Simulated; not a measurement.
# What r²SCAN and PBE0 cost for C2H3GaS2

C2H3GaS2 (SMILES C1=C[S][GaH][S]1) has 8 atoms, and is taken here as neutral and with spin multiplicity 3, which need not be its ground state. A run at the PBE0/def2-TZVPD level (247 basis functions) finished in 3.4 min, on 2 threads of an Intel Xeon at 2.5 GHz (Skylake/Cascade Lake). Every run below took under five minutes.

Neighbour distances include: Ga–S 2.22 Å, C–S 1.76 Å, C–C 1.35 Å, Ga–H 1.55 Å. Single point, computed with an electronic-structure code. Settings: def2-TZVPD (247 functions); unrestricted. PBE0 took 3.4 min on 2 threads of an Intel Xeon at 2.5 GHz (Skylake/Cascade Lake). Result: energy −2798.61117 hartree.

Another geometry was used too. Neighbour distances include: Ga–S 2.24 Å, C–S 1.77 Å, C–C 1.33 Å, Ga–H 1.57 Å. Single point, computed with an electronic-structure code. Settings: def2-SVP (111 functions); unrestricted; no search from other starts. r²SCAN-D4 took 8.4 s on 2 threads of an Intel Xeon at 2.5 GHz (Skylake/Cascade Lake). Result: energy −2798.52542 hartree.

The PBE0/def2-TZVPD run was launched with `dft run input.yaml --threads 2 --pin off --max-ram 4350MiB --events-out events.jsonl --progress --plain --runs-dir runs`.

Times are wall-clock times, each measured once on a host shared with other jobs, which makes it rough. The times of the program are those of a development build of December 2026. Unless noted, its times include a search for a lower state from other starts. Results belong to these settings; their convergence is not shown here.
